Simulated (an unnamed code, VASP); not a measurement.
# Tl3OBr: results and run times by method

The system is a crystal of composition Tl3OBr. A relaxation of cell and atoms at the r²SCAN level (5 atoms, 4×4×4 k mesh) took 53 s in the unnamed code, on 1 thread of an Arm Neoverse V1.

Starting cell: 5 atoms, space group Pm-3m, edges of 4.864 Å, angles of 90°, 23.02 Å³ per atom. Relaxation of cell and atoms, computed with the unnamed code. Further output: fields on a grid. Settings: plane waves to 500 eV with PAW; a 4×4×4 k mesh; no spin polarisation. r²SCAN took 53 s on 1 thread of an Arm Neoverse V1. Result: relaxed volume 28.75 Å³/atom, no gap.

Another cell: 5 atoms, space group Pm-3m, edges of 5.336 Å, angles of 90°, 30.38 Å³ per atom. Single point, run with VASP 6.6.1. Settings: plane waves to 520 eV with PAW (Br, O, Tl_d); a 4×4×4 k mesh; no spin polarisation; PBE. Result: no gap, pressure −0.2 GPa.

The r²SCAN run was launched with `dft run input.yaml --threads 1 --pin off --max-ram 2560MiB --backend cpu --events-out ev --progress --plain --runs-dir out`.

Times are wall-clock times, each measured once on a host shared with other jobs, which makes it rough. The times of the unnamed code are those of a development build of December 2026. Results belong to these settings; their convergence is not shown here.
